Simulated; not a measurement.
# How long does RPA@PBE take for LaAu6?

LaAu6 has 7 atoms, and is taken here with a charge of +1 and with spin multiplicity 1. A run at the RPA@PBE/def2-TZVP level (280 basis functions) finished in 43 s, on 4 threads of an Arm Neoverse V1, building on an earlier run. Every run below took under a minute.

Neighbour distances: Au–Au 2.61 to 2.97 Å, La–Au 2.90 to 3.06 Å. Single points, computed with an electronic-structure code. Settings: def2-TZVP (280 functions); no search from other starts; core potential; started from an earlier run. Hardware for each run: 4 threads of an Arm Neoverse V1.

| Method | Energy (hartree) | Correlation energy (hartree) | HOMO–LUMO gap (eV) | Wall time | Notes |
| --- | --- | --- | --- | --- | --- |
| PBE-D4 | −846.37738 | – | 1.43 | 14 s | also forces |
| r²SCAN-D4 | −846.45866 | – | 1.62 | 26 s |  |
| HF | −839.89976 | – | 6.31 | 16 s |  |
| BHLYP-D4 | −845.15782 | – | 3.89 | 26 s |  |
| CAM-B3LYP-D4 | −845.72570 | – | 4.44 | 26 s |  |
| PBE0-D4 | −846.04537 | – | 2.70 | 22 s |  |
| MP2 | −842.81429 | −2.91454 | – | 23 s | no frozen orbitals |
| RPA@PBE | −843.37271 | −3.63920 | – | 43 s | no frozen orbitals |

No ratio to PBE-D4 is drawn for the higher levels, since the runs differ in settings.

The RPA@PBE run was launched with `dft run in.yaml --threads 4 --pin off --events-out ev --progress --plain --max-ram 4787MiB`.

Times are wall-clock times, each measured once on a host shared with other jobs, which makes it rough. The times of the program are those of a development build of December 2026. Results belong to these settings; their convergence is not shown here.
